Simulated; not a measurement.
# CH3OSb: results and run times by method

CH3OSb (SMILES [CH2]=[Sb][OH]) has 6 atoms, and is taken here as neutral and with spin multiplicity 3, which need not be its ground state. A run at the PBE0/def2-TZVPD level (160 basis functions) finished in 4.2 s, on 2 threads of an Intel Xeon at 2.7 GHz. Every run below took under ten seconds.

Neighbour distances: Sb–O 1.98 Å, C–Sb 1.97 Å, O–H 0.96 Å, C–H 1.08 Å. Single point, computed with an electronic-structure code. Settings: def2-TZVPD (160 functions); unrestricted; core potential. PBE0 took 4.2 s on 2 threads of an Intel Xeon at 2.7 GHz. Result: energy −355.21549 hartree.

Another geometry was used too. Neighbour distances: Sb–O 1.97 Å, C–Sb 1.98 Å, O–H 0.96 Å, C–H 1.07 to 1.08 Å. Single point, computed with an electronic-structure code. Settings: def2-SVP (69 functions); unrestricted; no search from other starts; core potential. r²SCAN-D4 took 1.4 s on 2 threads of an Intel Xeon at 2.7 GHz. Result: energy −355.21330 hartree.

The PBE0/def2-TZVPD run was launched with `dft run input.yaml --threads 2 --pin off --max-ram 4350MiB --events-out events.jsonl --progress --plain --runs-dir runs`.

Times are wall-clock times, each measured once on a shared host, where other jobs can slow it. The program was a development build of December 2026, and later builds may differ in speed. Unless noted, its times include a search for a lower state from other starts. The results hold for the settings shown, and need not be converged.
